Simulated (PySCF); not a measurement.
How long does PBE0 take for C3H2BCl2N?

C3H2BCl2N (SMILES C=C(C#N)B(Cl)Cl) has 9 atoms, and is taken here as neutral and with spin multiplicity 1. An NMR calculation at the PBE0/pcSseg-1 level (143 basis functions) finished in 20 s in PySCF, on 1 thread of an Arm Neoverse N1. Every run below took under a minute.

Neighbour distances include: B–Cl 1.72 Å, C–N 1.15 Å, C–C 1.34 to 1.42 Å, B–C 1.57 Å. NMR calculations, computed with PySCF 2.14.0 (with in-house routines). Settings: pcSseg-1 (143 functions); density fitting. Each run used 1 thread of an Arm Neoverse N1.

Method   Mean C shielding (ppm)  Mean H shielding (ppm)  HOMO–LUMO gap (eV)  Wall time  Notes
OLYP     51.5                    24.57                   3.83                44 s       also field gradients and a triplet excitation
LC-ωPBE  46.0                    23.88                   10.73               21 s       continuum solvent, cyclohexane
PBE0     47.7                    24.28                   5.79                20 s       also field gradients

No ratio to OLYP is drawn for LC-ωPBE or PBE0, since the runs differ in settings.

Each time is the wall time of a single run on a shared host, where other jobs can slow it. The results hold for the settings shown, and need not be converged.
